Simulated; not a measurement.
# The cost of calculations on C2H7ClFHfNS

C2H7ClFHfNS has 14 atoms, and is taken here with a charge of −1 and with spin multiplicity 2. A run at the B2GP-PLYP/def2-mTZVPP level (211 basis functions) finished in 44 s, on 2 threads of an AMD EPYC 7R13 (Zen 3).

Neighbour distances include: Hf–Cl 2.36 Å, Hf–S 2.46 Å, Hf–F 1.90 Å, Hf–N 1.99 Å. Single points, run with an electronic-structure code. Settings: unrestricted; core potential. Hardware for each run: 2 threads of an AMD EPYC 7R13 (Zen 3).

| Method | Basis | Energy (hartree) | Wall time | Notes |
| --- | --- | --- | --- | --- |
| PBEsol | def2-SVPD (228 functions) | −1138.37673 | 45 s | also forces |
| B2GP-PLYP | def2-mTZVPP (211 functions) | −1140.96858 | 44 s | 14 frozen orbitals |

No ratio is drawn from the two times, since the runs differ in settings.

The B2GP-PLYP/def2-mTZVPP run was launched with `dft run in.yaml --threads 2 --pin off --events-out ev --progress --plain --max-ram 22528MiB --backend cpu`.

Each time is the wall time of a single run on a host shared with other jobs, which makes it rough. The program was a development build of December 2026, and later builds may differ in speed. Unless noted, its times include a search for a lower state from other starts. Results belong to these settings; their convergence is not shown here.
